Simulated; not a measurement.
The cost of calculations on C5H10O

C5H10O has 16 atoms, and is taken here with a charge of −1 and with spin multiplicity 2. A run at the MP2/def2-SVP level (134 basis functions) took 3.9 s, on 4 threads of an Arm Neoverse V2.

Neighbour distances: C–O 1.41 Å, C–C 1.52 Å, C–H 1.09 to 1.10 Å. Single point, computed with an electronic-structure code. Settings: def2-SVP (134 functions); unrestricted; density fitting. MP2 (6 frozen orbitals) took 3.9 s on 4 threads of an Arm Neoverse V2. Result: energy −270.56429 hartree, correlation energy −0.91421 hartree.

Another geometry was used too. Neighbour distances: C–O 1.38 to 1.39 Å, C–C 1.48 to 1.59 Å, C–H 1.01 to 1.26 Å. The geometry need not be a minimum. Single point, run with an electronic-structure code. Settings: pcseg-2 (320 functions); unrestricted. PBE-D4 took 8.5 s on one NVIDIA H100 GPU and 2 threads of an AMD EPYC 7R13 (Zen 3). Result: energy −271.42797 hartree.

The MP2/def2-SVP run was launched with:
    dft run job.yaml --threads 4 --pin off --max-ram 12180MiB --events-out events.jsonl --progress --plain --runs-dir runs

Times are wall-clock times, each measured once on a shared host, where other jobs can slow it. Other jobs may have used the GPU too. The times of the program are those of a development build of December 2026. Unless noted, its times include a search for a lower state from other starts. Results belong to these settings; their convergence is not shown here.
